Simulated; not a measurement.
# CH2BrClFGa at 3 levels of theory: results, times and hardware

CH2BrClFGa (SMILES F[CH2][Ga]([Cl])[Br]) has 7 atoms, and is taken here as neutral and with spin multiplicity 1. A run at the CCSD(T)/def2-SVP level (120 basis functions) took 12 s, on 2 threads of an Intel Xeon 6975P-C (Granite Rapids). Every run below took under a minute.

Neighbour distances include: Ga–Br 2.30 Å, Ga–Cl 2.14 Å, Ga–C 1.98 Å, C–F 1.38 Å. Single points, run with an electronic-structure code. Each one ran with 2 threads of an Intel Xeon 6975P-C (Granite Rapids).

| Method | Basis | Energy (hartree) | Correlation energy (hartree) | Wall time | Notes |
| --- | --- | --- | --- | --- | --- |
| MP2 | def2-TZVPP (228 functions) | −5094.91427 | −1.09335 | 5.1 s | 25 frozen orbitals |
| CCSD(T) | def2-SVP (120 functions) | −5093.85425 | −0.92598 | 12 s | 25 frozen orbitals |

No ratio is drawn from the two times, since the runs differ in settings.

Another geometry was used too. Neighbour distances include: Ga–Br 2.31 Å, Ga–Cl 2.08 Å, Ga–C 2.07 Å, C–F 1.39 Å. Single point, computed with an electronic-structure code. Settings: def2-SVP (120 functions); no search from other starts. r²SCAN-D4 took 1.2 s on 2 threads of an Intel Xeon 6975P-C (Granite Rapids). Result: energy −5097.54167 hartree, HOMO–LUMO gap 5.06 eV.

The CCSD(T)/def2-SVP run was launched with `dft run input.yaml --threads 2 --pin off --max-ram 4350MiB --events-out events.jsonl --progress --plain --runs-dir runs`.

Times are wall-clock times, each measured once on a host shared with other jobs, which makes it rough. The program was a development build of December 2026, and later builds may differ in speed. Unless noted, its times include a search for a lower state from other starts. The results hold for the settings shown, and need not be converged.
